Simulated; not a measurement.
# The cost of calculations on GeSiH3O2Cl

GeSiH3O2Cl (SMILES [OH][Ge][O][SiH2]Cl) has 8 atoms, and is taken here as neutral and with spin multiplicity 1. A run at the CCSD(T)/def2-SVP level (111 basis functions) finished in 7.5 s, on 2 threads of an Intel Xeon 6975P-C (Granite Rapids).

Neighbour distances include: Ge–O 1.78 to 1.83 Å, Si–Cl 2.09 Å, Si–O 1.65 Å, Si–H 1.48 Å. Single points, computed with an electronic-structure code. Hardware for each run: 2 threads of an Intel Xeon 6975P-C (Granite Rapids).

| Method | Basis | Energy (hartree) | Correlation energy (hartree) | HOMO–LUMO gap (eV) | Dipole (D) | Wall time | Notes |
| --- | --- | --- | --- | --- | --- | --- | --- |
| PBE0 | def2-TZVPD (250 functions) | −2978.50156 | – | 6.05 | 0.89 | 9.6 s | also forces |
| MP2 | def2-TZVPP (236 functions) | −2976.54498 | −1.01474 | – | – | 4.8 s | 21 frozen orbitals |
| CCSD(T) | def2-SVP (111 functions) | −2975.65924 | −0.85824 | – | – | 7.5 s | 21 frozen orbitals |

No ratio to PBE0/def2-TZVPD is drawn for MP2/def2-TZVPP or CCSD(T)/def2-SVP, since the runs differ in settings.

Another geometry was used too. Neighbour distances include: Ge–O 1.75 to 1.81 Å, Si–Cl 2.01 Å, Si–O 1.61 Å, Si–H 1.46 Å. Single point, computed with an electronic-structure code. Settings: def2-SVP (111 functions); no search from other starts. r²SCAN-D4 took 1.8 s on 2 threads of an Intel Xeon 6975P-C (Granite Rapids). Result: energy −2978.33693 hartree, HOMO–LUMO gap 4.57 eV.

The CCSD(T)/def2-SVP run was launched with `dft run input.yaml --threads 2 --pin off --max-ram 4350MiB --events-out events.jsonl --progress --plain --runs-dir runs`.

Times are wall-clock times, each measured once on a host shared with other jobs, which makes it rough. The program was a development build of December 2026, and later builds may differ in speed. Unless noted, its times include a search for a lower state from other starts. The results hold for the settings shown, and need not be converged.
